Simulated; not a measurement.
# How long does HSE06 take for Al31As33?

The system is a supercell of composition Al31As33 with a charge of +3 per cell. A run at the HSE06 level (64 atoms, 1×1×1 shifted k mesh) finished in 97 s, on one NVIDIA GB300 GPU and 8 threads of an Arm Neoverse V2. Every run below took under five minutes.

Cell: 64 atoms, edges of 11.348 Å, angles of 90°, 22.83 Å³ per atom. Single point with forces, populations and analysis of states, run with an electronic-structure code. Settings: plane waves to 420 eV with PAW; a 1×1×1 shifted k mesh; spin-polarised; symmetry off. HSE06 took 97 s on one NVIDIA GB300 GPU and 8 threads of an Arm Neoverse V2. Result: largest force 0.141 eV/Å.

At one k point in this cell, the results of HSE06 may be off.

Starting cell: 64 atoms, edges of 11.348 Å, angles of 90°, 22.83 Å³ per atom. Its atoms' positions may differ from those above. Relaxation of the atoms, run with an electronic-structure code. Further output: populations. Settings: plane waves to 420 eV with PAW; a 1×1×1 shifted k mesh; spin-polarised; symmetry off. PBEsol took 14 s on one NVIDIA GB300 GPU and 8 threads of an Arm Neoverse V2. Result: no gap, net moment 0.55 μB.

The HSE06 run was launched with `dft run in.yaml --threads 8 --pin off --max-ram 118750MiB --runs-dir r --events-out ev --progress --plain --backend cuda --devices 0,`.

Times are wall-clock times, each measured once on a shared host, where other jobs can slow it. Other jobs may have used the GPU too. The program was a development build of December 2026, and later builds may differ in speed. With spin, its times can include a search for a lower state. The 1×1×1 mesh is coarse, and a denser one would cost more. Results belong to these settings; their convergence is not shown here.
